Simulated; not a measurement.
# How long does r²SCAN take for GaBNH2?

GaBNH2 has 5 atoms, and is taken here with a charge of +1 and with spin multiplicity 1. A run at the r²SCAN-D4/def2-SVP level (70 basis functions) finished in 2.5 s, on 1 thread of an Intel Xeon at 2.5 GHz (Skylake/Cascade Lake). Every run below took under ten seconds.

Neighbour distances: B–N 1.27 Å, N–H 1.01 Å, B–H 1.14 Å. No bond of normal length joins BNH2 and Ga, which come within 2.41 Å. Single points, run with an electronic-structure code. Each one ran with 1 thread of an Intel Xeon at 2.5 GHz (Skylake/Cascade Lake).
- r²SCAN-D4 (def2-SVP, 70 functions; no search from other starts): 2.5 s; energy −2005.04891 hartree, HOMO–LUMO gap 5.34 eV
- HF (STO-3G, 30 functions): 3.0 s; energy −1979.93058 hartree

No ratio is drawn from the two times, since the runs differ in settings.

The r²SCAN-D4/def2-SVP run was launched with `dft run input.yaml --threads 1 --pin off --max-ram 2610MiB --events-out events.jsonl --progress --plain --runs-dir runs`.

Times are wall-clock times, each measured once on a host shared with other jobs, which makes it rough. The program was a development build of December 2026, and later builds may differ in speed. Unless noted, its times include a search for a lower state from other starts. Results belong to these settings; their convergence is not shown here.
